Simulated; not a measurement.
How long does CCSD(T) take for CH2KLiSSe?

CH2KLiSSe has 7 atoms, and is taken here as neutral and with spin multiplicity 1. A run at the CCSD(T)/def2-SVP level (107 basis functions) finished in 12 s, on 2 threads of an Arm Neoverse V1. Every run below took under a minute.

Neighbour distances include: K–Se 3.08 Å, C–Se 2.03 Å, Li–Se 2.39 Å, K–S 2.99 Å. Single points, computed with an electronic-structure code. Hardware for each run: 2 threads of an Arm Neoverse V1.

Method   Basis                       Energy (hartree)  Correlation energy (hartree)  HOMO–LUMO gap (eV)  Dipole (D)  Wall time  Notes
PBE0     def2-TZVPD (211 functions)  −3445.99013       –                             4.06                6.78        12 s       also forces
MP2      def2-TZVPP (201 functions)  −3443.98555       −0.83342                      –                   –           5.7 s      20 frozen orbitals
CCSD(T)  def2-SVP (107 functions)    −3443.20538       −0.61092                      –                   –           12 s       20 frozen orbitals

No ratio to PBE0/def2-TZVPD is drawn for MP2/def2-TZVPP or CCSD(T)/def2-SVP, since the runs differ in settings.

The CCSD(T)/def2-SVP run was launched with:
    dft run input.yaml --threads 2 --pin off --max-ram 4350MiB --events-out events.jsonl --progress --plain --runs-dir runs

Times are wall-clock times, each measured once on a host shared with other jobs, which makes it rough. The program was a development build of December 2026, and later builds may differ in speed. Unless noted, its times include a search for a lower state from other starts. The results hold for the settings shown, and need not be converged.
